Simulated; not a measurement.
# How long does HSE06 take for Sn21Ge3?

The system is an interface cell of composition Sn21Ge3. A run at the HSE06 level (24 atoms, 4×4×1 k mesh) took 26 s, on one NVIDIA GB200 GPU and 8 threads of an Arm Neoverse V2.

Cell: 24 atoms, edges of 4.624, 4.624 and 44.276 Å, angles of 90°, 90° and 120°. Single point with forces, populations and analysis of states, run with an electronic-structure code. Settings: plane waves to 420 eV with PAW; a 4×4×1 k mesh; no spin polarisation. HSE06 took 26 s on one NVIDIA GB200 GPU and 8 threads of an Arm Neoverse V2. Result: no gap, largest force 0.168 eV/Å.

Another structure of this composition, at the start: 24 atoms, edges of 4.624, 4.624 and 43.779 Å, angles of 90°, 90° and 120°. Relaxation of the atoms and part of the cell, run with an electronic-structure code. Further output: populations. Settings: plane waves to 420 eV with PAW; a 6×6×1 k mesh; no spin polarisation. PBEsol took 8.2 s on one NVIDIA GB200 GPU and 8 threads of an Arm Neoverse V2. Result: no gap.

The HSE06 run was launched with `dft run in.yaml --threads 8 --pin off --max-ram 118750MiB --runs-dir r --events-out ev --progress --plain --backend cuda --devices 0, --max-vram 170GiB`.

Each time is the wall time of a single run on a shared host, where other jobs can slow it. Other jobs may have used the GPU too. The times of the program are those of a development build of December 2026. Results belong to these settings; their convergence is not shown here.
